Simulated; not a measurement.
# What PBE and PBE0 cost for Zn10H28Se10

Zn10H28Se10 has 48 atoms, and is taken here as neutral and with spin multiplicity 1. A run at the PBE0-D4/def2-TZVP level (1128 basis functions) took 16 s, on one NVIDIA H100 GPU and 11 threads of an AMD EPYC 7R13 (Zen 3).

Neighbour distances include: Zn–Se 2.41 to 2.81 Å, Zn–Zn 2.73 to 2.94 Å, Se–H 1.48 to 1.51 Å, Zn–H 1.56 to 1.80 Å. No bond of normal length joins Zn10H24Se10, H2, H and H, which come within 0.86 Å. Single points, run with an electronic-structure code. Settings: no search from other starts; density fitting. Each run used one NVIDIA H100 GPU and 11 threads of an AMD EPYC 7R13 (Zen 3).
- PBE-D4 (def2-SVP, 770 functions; started from an earlier run): 4.6 s; energy −41814.76851 hartree, HOMO–LUMO gap 2.95 eV
- r²SCAN-D4 (def2-TZVP, 1128 functions; started from an earlier run; also forces): 9.5 s; energy −41826.40618 hartree, HOMO–LUMO gap 3.26 eV, dipole 7.46 D
- PBE0-D4 (def2-SVP, 770 functions; started from an earlier run): 8.0 s; energy −41815.85298 hartree, HOMO–LUMO gap 4.72 eV
- PBE0-D4 (def2-TZVP, 1128 functions; also forces): 16 s; energy −41821.33459 hartree, HOMO–LUMO gap 4.61 eV, dipole 7.49 D

No ratio to PBE-D4/def2-SVP is drawn for r²SCAN-D4/def2-TZVP, PBE0-D4/def2-SVP or PBE0-D4/def2-TZVP, because of different settings or a start from an earlier run.

The PBE0-D4/def2-TZVP run was launched with `dft run in.yaml --threads 11 --pin off --events-out ev --progress --plain --max-ram 174080MiB --backend cuda --devices 0, --max-vram 75GiB`.

Times are wall-clock times, each measured once on a shared host, where other jobs can slow it. The times of the program are those of a development build of December 2026. Results belong to these settings; their convergence is not shown here.
